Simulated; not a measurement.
# Timings for CHOS: r²SCAN and PBE0

CHOS (SMILES O=C[S-]) has 4 atoms, and is taken here with a charge of −1 and with spin multiplicity 3, which need not be its ground state. A run at the PBE0/def2-TZVPD level (132 basis functions) took 32 s, on 2 threads of an Arm Neoverse V1.

Neighbour distances: C–S 1.71 Å, C–O 1.23 Å, C–H 1.12 Å. Single point, computed with an electronic-structure code. Settings: def2-TZVPD (132 functions); unrestricted. PBE0 took 32 s on 2 threads of an Arm Neoverse V1. Result: energy −511.83581 hartree.

Another geometry was used too. Neighbour distances: C–S 1.68 Å, C–O 1.22 Å, C–H 1.12 Å. Single point, run with an electronic-structure code. Settings: def2-SVPD (78 functions); unrestricted; no search from other starts. r²SCAN-D4 took 2.5 s on 2 threads of an Arm Neoverse V1. Result: energy −511.75357 hartree.

The PBE0/def2-TZVPD run was launched with `dft run input.yaml --threads 2 --pin off --max-ram 4350MiB --events-out events.jsonl --progress --plain --runs-dir runs`.

Times are wall-clock times, each measured once on a shared host, where other jobs can slow it. The times of the program are those of a development build of December 2026. Unless noted, its times include a search for a lower state from other starts. Results belong to these settings; their convergence is not shown here.
